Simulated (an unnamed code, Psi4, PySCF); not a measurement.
# Timings for CSe: PBE, CCSD(T) and more

CSe (SMILES [C][Se]) has 2 atoms, and is taken here as neutral and with spin multiplicity 1. A run at the CCSD(T)/cc-pVTZ level (73 basis functions) finished in Psi4, on 1 thread of an Intel Xeon 6975P-C (Granite Rapids).

Neighbour distances: C–Se 1.65 Å. Single points, computed with the unnamed code.

| Method | Basis | Energy (hartree) | Correlation energy (hartree) | Wall time | Hardware | Notes |
| --- | --- | --- | --- | --- | --- | --- |
| PBE-D3(BJ) | def2-SVP (46 functions) | −2438.82753 | – | 0.84 s | 1 thread, Intel Xeon at 2.5 GHz (Skylake/Cascade Lake) |  |
| SVWN5 | def2-SVP (46 functions) | −2435.46485 | – | 0.63 s | 1 thread, Intel Xeon at 2.5 GHz (Skylake/Cascade Lake) |  |
| B97M-V | def2-SVP (46 functions) | −2438.79638 | – | 3.0 s | 1 thread, Intel Xeon at 2.5 GHz (Skylake/Cascade Lake) |  |
| r²SCAN-D4 | def2-SVP (46 functions) | −2439.20140 | – | 2.6 s | 1 thread, Intel Xeon at 2.5 GHz (Skylake/Cascade Lake) |  |
| HF | def2-SVP (46 functions) | −2437.28198 | – | 0.82 s | 1 thread, Intel Xeon at 2.5 GHz (Skylake/Cascade Lake) |  |
| B3LYP-D3(BJ) | def2-SVP (46 functions) | −2439.26853 | – | 1.6 s | 1 thread, Intel Xeon at 2.5 GHz (Skylake/Cascade Lake) |  |
| ωB97M-V | def2-SVP (46 functions) | −2439.08722 | – | 5.4 s | 1 thread, Intel Xeon at 2.5 GHz (Skylake/Cascade Lake) |  |
| ωB97X | def2-SVP (46 functions) | −2439.24564 | – | 2.7 s | 1 thread, Intel Xeon at 2.5 GHz (Skylake/Cascade Lake) |  |
| B2PLYP | def2-SVP (46 functions) | −2438.80857 | – | 3.9 s | 1 thread, Intel Xeon at 2.5 GHz (Skylake/Cascade Lake) | 10 frozen orbitals |
| MP2 | def2-SVP (46 functions) | −2437.63449 | −0.35251 | 1.5 s | 1 thread, Intel Xeon at 2.5 GHz (Skylake/Cascade Lake) | 10 frozen orbitals |
| RPA@PBE | def2-SVP (46 functions) | −2437.78297 | −0.52493 | 1.8 s | 1 thread, Intel Xeon at 2.5 GHz (Skylake/Cascade Lake) | 10 frozen orbitals |
| CCSD(T) | def2-SVPD (61 functions) | −2437.66967 | −0.38444 | 3.9 s | 1 thread, Intel Xeon at 2.5 GHz (Skylake/Cascade Lake) | 10 frozen orbitals |
| CCSDT | STO-3G (23 functions) | −2410.95974 | −0.12524 | 0.40 s | 1 thread, Intel Xeon Platinum 8488C (Sapphire Rapids) | 10 frozen orbitals |
| CCSDT(Q) | STO-3G (23 functions) | −2410.95936 | −0.12486 | 0.62 s | 1 thread, Intel Xeon Platinum 8488C (Sapphire Rapids) | 10 frozen orbitals |
| CCSDTQ | STO-3G (23 functions) | −2410.95948 | −0.12498 | 18 s | 1 thread, Intel Xeon Platinum 8488C (Sapphire Rapids) | 10 frozen orbitals |
| full CI | STO-3G (23 functions) | −2410.95960 | – | 0.54 s | 1 thread, Intel Xeon Platinum 8488C (Sapphire Rapids) | 10 frozen orbitals |

With matching settings and hardware, ωB97M-V/def2-SVP took about 1.8 times as long as B97M-V/def2-SVP, and RPA@PBE/def2-SVP about 0.60 times. A ratio under one can come from fewer iterations or a quieter host. No ratio to B97M-V/def2-SVP is drawn for some of the others, because of different hardware or settings or possibly different loads on the hosts. A busy host probably lengthened the run of B2PLYP/def2-SVP.

Neighbour distances at the start: C–Se 1.67 Å. Geometry optimisations, run with the unnamed code.

| Method | Basis | Energy (hartree) | Correlation energy (hartree) | Dipole (D) | Wall time | Hardware | Notes |
| --- | --- | --- | --- | --- | --- | --- | --- |
| PBE-D4 | def2-TZVPP (79 functions) | −2439.16619 | – | 2.10 | 5.4 s | 2 threads, Intel Xeon at 2.5 GHz (Skylake/Cascade Lake) |  |
| r²SCAN-D4 | def2-TZVPP (79 functions) | −2439.53444 | – | 2.09 | 7.6 s | 2 threads, Intel Xeon at 2.5 GHz (Skylake/Cascade Lake) |  |
| B3LYP-D4 | def2-TZVPP (79 functions) | −2439.60839 | – | 2.10 | 6.5 s | 2 threads, Intel Xeon at 2.5 GHz (Skylake/Cascade Lake) |  |
| B2PLYP | def2-TZVPP (79 functions) | −2439.16733 | – | – | 23 s | 2 threads, Intel Xeon at 2.5 GHz (Skylake/Cascade Lake) | 10 frozen orbitals |
| MP2 | def2-TZVPP (79 functions) | −2438.03302 | −0.40698 | – | 4.8 s | 1 thread, Intel Xeon Platinum 8488C (Sapphire Rapids) | 10 frozen orbitals |
| CCSD(T) | cc-pV(T+d)Z | −2438.05640 | −0.38779 | – | 45 s | 2 threads, AMD EPYC 7R43 (Zen 3) | 10 frozen orbitals |

No ratio to PBE-D4/def2-TZVPP is drawn for the higher levels, because of different hardware or settings or possibly different numbers of steps.

Neighbour distances: C–Se 1.65 Å. Single points, run with PySCF 2.14.0. Settings: STO-6G (23 functions). Each one ran with 1 thread of an AMD EPYC 7R43 (Zen 3).

| Method | Energy (hartree) | Correlation energy (hartree) | HOMO–LUMO gap (eV) | Dipole (D) | Notes |
| --- | --- | --- | --- | --- | --- |
| PBE | −2426.51339 | – | 3.78 | 1.10 |  |
| r²SCAN | −2427.04868 | – | 4.33 | 1.01 |  |
| B3LYP | −2426.95268 | – | 6.00 | 0.99 |  |
| B2PLYP | −2426.57642 | – | – | – | 10 frozen orbitals |
| MP2 | −2425.45176 | −0.11223 | – | – | 10 frozen orbitals |
| CISD | −2425.45045 | −0.11093 | – | – | 10 frozen orbitals |
| CCSD(T) | −2425.46416 | −0.12463 | – | – | 10 frozen orbitals |
| CCSDTQ | −2425.46517 | −0.12565 | – | – | 10 frozen orbitals |

CCSDTQ lies 1.01 millihartree below CCSD(T).

Neighbour distances: C–Se 1.67 Å. Single points, computed with Psi4 1.11. Settings: cc-pVTZ (73 functions).

| Method | Energy (hartree) | Correlation energy (hartree) | HOMO–LUMO gap (eV) | Dipole (D) | Hardware | Notes |
| --- | --- | --- | --- | --- | --- | --- |
| PBE | −2439.20667 | – | 3.62 | 2.18 | 1 thread, Intel Xeon 6975P-C (Granite Rapids) |  |
| r²SCAN | −2439.57598 | – | 4.10 | 2.12 | 1 thread, Intel Xeon 6975P-C (Granite Rapids) |  |
| HF | −2437.66941 | – | 12.78 | 1.74 | 1 thread, Intel Xeon 6975P-C (Granite Rapids) | also forces |
| PBE0 | −2439.27584 | – | 6.05 | 2.11 | 1 thread, Intel Xeon 6975P-C (Granite Rapids) | also forces |
| DSD-PBEP86 | −2438.68694 | – | – | – | 1 thread, Intel Xeon at 2.7 GHz | 10 frozen orbitals; density fitting for correlation |
| MP2 | −2438.02471 | −0.35530 | – | – | 1 thread, Intel Xeon 6975P-C (Granite Rapids) | 10 frozen orbitals |
| MP3 | −2438.02454 | −0.35514 | – | – | 1 thread, Intel Xeon at 2.7 GHz | 10 frozen orbitals |
| CCSD(T) | −2438.05614 | −0.38673 | – | – | 1 thread, Intel Xeon 6975P-C (Granite Rapids) | 10 frozen orbitals |

MP2 gives 92 % of the correlation energy of CCSD(T).

The CCSD(T)/cc-pVTZ run was launched with `psi4 -n 1 job.in job.out`.

Each time is the wall time of a single run on a host shared with other jobs, which makes it rough. The unnamed code was a development build of December 2026, and later builds may differ in speed. Unless noted, its times include a search for a lower state from other starts. Results belong to these settings; their convergence is not shown here.
